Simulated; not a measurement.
# How long does CCSD(T) take for BSiPH6O?

BSiPH6O (SMILES BO[SiH2]P) has 10 atoms, and is taken here as neutral and with spin multiplicity 1. A run at the CCSD(T)/def2-SVP level (94 basis functions) took 6.9 s, on 2 threads of an AMD EPYC (Zen 3). Every run below took under a minute.

Neighbour distances include: Si–P 2.25 Å, Si–O 1.68 Å, B–O 1.35 Å, P–H 1.43 Å. Single points, computed with an electronic-structure code. Hardware for each run: 2 threads of an AMD EPYC (Zen 3).

| Method | Basis | Energy (hartree) | Correlation energy (hartree) | HOMO–LUMO gap (eV) | Dipole (D) | Wall time | Notes |
| --- | --- | --- | --- | --- | --- | --- | --- |
| PBE0 | def2-TZVPD (217 functions) | −734.28161 | – | 7.11 | 1.46 | 11 s | also forces |
| MP2 | def2-TZVPP (230 functions) | −733.47428 | −0.61641 | – | – | 8.1 s | 12 frozen orbitals |
| CCSD(T) | def2-SVP (94 functions) | −733.06703 | −0.55799 | – | – | 6.9 s | 12 frozen orbitals |

No ratio to PBE0/def2-TZVPD is drawn for MP2/def2-TZVPP or CCSD(T)/def2-SVP, since the runs differ in settings.

Another geometry was used too. Neighbour distances include: Si–P 2.24 Å, Si–O 1.61 Å, B–O 1.31 Å, P–H 1.38 to 1.39 Å. Single point, run with an electronic-structure code. Settings: def2-SVP (94 functions); no search from other starts. r²SCAN-D4 took 2.1 s on 2 threads of an AMD EPYC (Zen 3). Result: energy −734.19347 hartree.

The CCSD(T)/def2-SVP run was launched with `dft run input.yaml --threads 2 --pin off --max-ram 4350MiB --events-out events.jsonl --progress --plain --runs-dir runs`.

Times are wall-clock times, each measured once on a shared host, where other jobs can slow it. The times of the program are those of a development build of December 2026. Unless noted, its times include a search for a lower state from other starts. The results hold for the settings shown, and need not be converged.
